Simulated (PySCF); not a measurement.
# C3H3O2 at 4 levels of theory: results, times and hardware

C3H3O2 (SMILES O=CC=C[O-]) has 8 atoms, and is taken here with a charge of −1 and with spin multiplicity 1. A run at the PBE0-D3(BJ)/ma-def2-TZVP level (193 basis functions) needed 5.4 s in PySCF, on 1 thread of an Arm Neoverse V1. Every run below took under a minute.

Neighbour distances: C–O 1.24 Å, C–C 1.42 Å, C–H 1.10 to 1.13 Å. Single points, run with PySCF 2.14.0 (with in-house routines). Settings: ma-def2-TZVP (193 functions); density fitting. Hardware for each run: 1 thread of an Arm Neoverse V1.
- BLYP-D3(BJ): 14 s; energy −266.67131 hartree, HOMO–LUMO gap 3.26 eV
- TPSS-D3(BJ): 22 s; energy −266.76121 hartree, HOMO–LUMO gap 3.47 eV
- CAM-B3LYP-D3(BJ): 6.4 s; energy −266.60791 hartree, HOMO–LUMO gap 6.39 eV
- PBE0-D3(BJ) (continuum solvent, water): 5.4 s; energy −266.50860 hartree, HOMO–LUMO gap 5.40 eV

On like hardware and at like settings, CAM-B3LYP-D3(BJ) took about 0.44 times as long as BLYP-D3(BJ). A ratio under one can come from fewer iterations or a quieter host. No ratio to BLYP-D3(BJ) is drawn for TPSS-D3(BJ) or PBE0-D3(BJ), since the runs differ in settings.

Times are wall-clock times, each measured once on a host shared with other jobs, which makes it rough. Results belong to these settings; their convergence is not shown here.
